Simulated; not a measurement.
# How long does CCSD(T) take for C3H4BF3O?

C3H4BF3O (SMILES BC1OC1C(F)(F)F) has 12 atoms, and is taken here as neutral and with spin multiplicity 1. A run at the CCSD(T)/def2-SVP level (132 basis functions) finished in 1.7 min, on 2 threads of an Intel Xeon at 2.5 GHz (Skylake/Cascade Lake). Every run below took under five minutes.

Neighbour distances include: C–F 1.32 to 1.35 Å, C–O 1.39 to 1.43 Å, C–C 1.47 to 1.51 Å, B–C 1.57 Å. Single points, run with an electronic-structure code. Each run used 2 threads of an Intel Xeon at 2.5 GHz (Skylake/Cascade Lake).

| Method | Basis | Energy (hartree) | Correlation energy (hartree) | Wall time | Notes |
| --- | --- | --- | --- | --- | --- |
| MP2 | def2-TZVPP (304 functions) | −515.50556 | −1.55097 | 35 s | 8 frozen orbitals |
| CCSD(T) | def2-SVP (132 functions) | −514.61067 | −1.27929 | 1.7 min | 8 frozen orbitals |

No cost ratio is given, since the runs differ in settings.

Another geometry was used too. Neighbour distances include: C–F 1.33 to 1.35 Å, C–O 1.37 to 1.42 Å, C–C 1.49 to 1.52 Å, B–C 1.56 Å. Single point, run with an electronic-structure code. Settings: def2-SVP (132 functions); no search from other starts. r²SCAN-D4 took 6.0 s on 2 threads of an Intel Xeon at 2.5 GHz (Skylake/Cascade Lake). Result: energy −515.62555 hartree, HOMO–LUMO gap 4.43 eV.

The CCSD(T)/def2-SVP run was launched with `dft run input.yaml --threads 2 --pin off --max-ram 5220MiB --events-out events.jsonl --progress --plain --runs-dir runs`.

Each time is the wall time of a single run on a host shared with other jobs, which makes it rough. The times of the program are those of a development build of December 2026. Unless noted, its times include a search for a lower state from other starts. The results hold for the settings shown, and need not be converged.
